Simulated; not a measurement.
# Timings for C3H7NSn: revPBE0 and PBE0

C3H7NSn has 12 atoms, and is taken here with a charge of +1 and with spin multiplicity 2. A run at the PBE0-D4/def2-SVPD level (168 basis functions) took 16 s, on 4 threads of an Arm Neoverse V2. Every run below took under a minute.

Neighbour distances: Sn–C 2.13 Å, C–N 1.15 Å, Sn–H 1.71 Å, C–H 1.09 Å. Single point with forces, run with an electronic-structure code. Settings: def2-SVPD (168 functions); unrestricted; core potential. PBE0-D4 took 16 s on 4 threads of an Arm Neoverse V2. Result: energy −386.84297 hartree.

Another geometry was used too. Neighbour distances: Sn–C 2.05 to 2.16 Å, C–N 1.18 Å, Sn–H 1.74 Å, C–H 1.07 to 1.13 Å. The geometry need not be a minimum. Single point, computed with an electronic-structure code. Settings: def2-SVP (117 functions); unrestricted; core potential. revPBE0-D3(BJ)-ATM took 12 s on 4 threads of an Arm Neoverse V2. Result: energy −387.01988 hartree.

The PBE0-D4/def2-SVPD run was launched with `dft run in.yaml --threads 4 --pin off --events-out ev --progress --plain --max-ram 10444MiB`.

Each time is the wall time of a single run on a shared host, where other jobs can slow it. The program was a development build of December 2026, and later builds may differ in speed. Unless noted, its times include a search for a lower state from other starts. Results belong to these settings; their convergence is not shown here.
